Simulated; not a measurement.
# The cost of calculations on C2H5NSe

C2H5NSe (SMILES CNC=[Se]) has 9 atoms, and is taken here as neutral and with spin multiplicity 1. A run at the CCSD(T)/def2-TZVPP level (211 basis functions) needed 57 s, on 4 threads of an Intel Xeon Platinum 8259CL (Cascade Lake).

Neighbour distances: C–Se 1.79 Å, C–N 1.33 to 1.44 Å, N–H 1.01 Å, C–H 1.09 Å. Single points, computed with an electronic-structure code. Hardware for each run: 4 threads of an Intel Xeon Platinum 8259CL (Cascade Lake).

| Method | Basis | Energy (hartree) | Correlation energy (hartree) | HOMO–LUMO gap (eV) | Dipole (D) | Wall time | Notes |
| --- | --- | --- | --- | --- | --- | --- | --- |
| PBE-D4 | def2-TZVPP (211 functions) | −2535.04664 | – | 2.74 | 4.73 | 1.9 s | also forces |
| r²SCAN-D4 | def2-TZVPP (211 functions) | −2535.48204 | – | 3.06 | 4.94 | 3.1 s | also forces |
| PBE0-D4 | def2-TZVPP (211 functions) | −2535.13160 | – | 4.71 | – | 2.1 s |  |
| ωB97M-V | def2-TZVPP (211 functions) | −2535.37064 | – | 8.91 | 4.96 | 7.5 s | also forces |
| ωB97X-V | def2-TZVPP (211 functions) | −2535.30448 | – | 9.09 | – | 5.5 s |  |
| B2PLYP | def2-TZVPP (211 functions) | −2535.07556 | – | – | – | 4.2 s | 12 frozen orbitals |
| MP2 | def2-QZVPP (410 functions) | −2534.18618 | −1.15442 | – | – | 17 s | 12 frozen orbitals |
| CCSD(T) | def2-TZVPP (211 functions) | −2533.85343 | −0.87543 | – | – | 57 s | 12 frozen orbitals |

On like hardware and at like settings, r²SCAN-D4/def2-TZVPP took about 1.7 times as long as PBE-D4/def2-TZVPP, and ωB97M-V/def2-TZVPP about 4.0 times. No ratio to PBE-D4/def2-TZVPP is drawn for the other higher levels, since the runs differ in settings.

The CCSD(T)/def2-TZVPP run was launched with `dft run in.yaml --threads 4 --pin off --events-out ev --progress --plain --max-ram 10444MiB`.

Each time is the wall time of a single run on a shared host, where other jobs can slow it. The times of the program are those of a development build of December 2026. Unless noted, its times include a search for a lower state from other starts. The results hold for the settings shown, and need not be converged.
